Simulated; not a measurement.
# What PBE and CCSD(T) cost for Al3

Al3 has 3 atoms, and is taken here with a charge of +1 and with spin multiplicity 3, which need not be its ground state. A run at the CCSD(T)/def2-TZVPP level (126 basis functions) finished in 4.7 s, on 2 threads of an Arm Neoverse V2, building on an earlier run. Every run below took under a minute.

Neighbour distances: Al–Al 2.67 Å. Single points, run with an electronic-structure code. Settings: unrestricted; no search from other starts. Each one ran with 2 threads of an Arm Neoverse V2.

| Method | Basis | Energy (hartree) | Correlation energy (hartree) | Wall time | Notes |
| --- | --- | --- | --- | --- | --- |
| PBE-D4 | def2-TZVP (111 functions) | −726.60272 | – | 1.9 s | started from an earlier run |
| revPBE-D4 | def2-TZVP (111 functions) | −726.85659 | – | 1.9 s | started from an earlier run |
| r²SCAN-D4 | def2-TZVP (111 functions) | −726.90767 | – | 4.7 s | started from an earlier run |
| HF | STO-3G (27 functions) | −716.77445 | – | 0.25 s |  |
| HSE06-D4 | def2-TZVP (111 functions) | −726.63983 | – | 2.5 s | started from an earlier run |
| ωB97M-V | def2-TZVP (111 functions) | −726.94442 | – | 21 s | started from an earlier run |
| ωB97X-V | def2-TZVP (111 functions) | −726.84093 | – | 18 s | started from an earlier run |
| MP2 | def2-TZVP (111 functions) | −725.61869 | −0.13594 | 1.1 s | 15 frozen orbitals; started from an earlier run |
| RPA@PBE | def2-TZVP (111 functions) | −725.77217 | −0.32635 | 2.3 s | 15 frozen orbitals; started from an earlier run |
| CCSD(T) | def2-TZVPP (126 functions) | −725.67348 | −0.19055 | 4.7 s | 15 frozen orbitals; started from an earlier run |

No ratio to PBE-D4/def2-TZVP is drawn for the higher levels, because of different settings or a start from an earlier run. ⟨S²⟩ of the unrestricted determinant reaches 2.43, against 2.00 for a pure spin state. The T1 diagnostic reaches 0.073, so coupled cluster is less dependable here than usual.

The CCSD(T)/def2-TZVPP run was launched with `dft run in.yaml --threads 2 --pin off --events-out ev --progress --plain --max-ram 4352MiB`.

Times are wall-clock times, each measured once on a host shared with other jobs, which makes it rough. The program was a development build of December 2026, and later builds may differ in speed. Results belong to these settings; their convergence is not shown here.
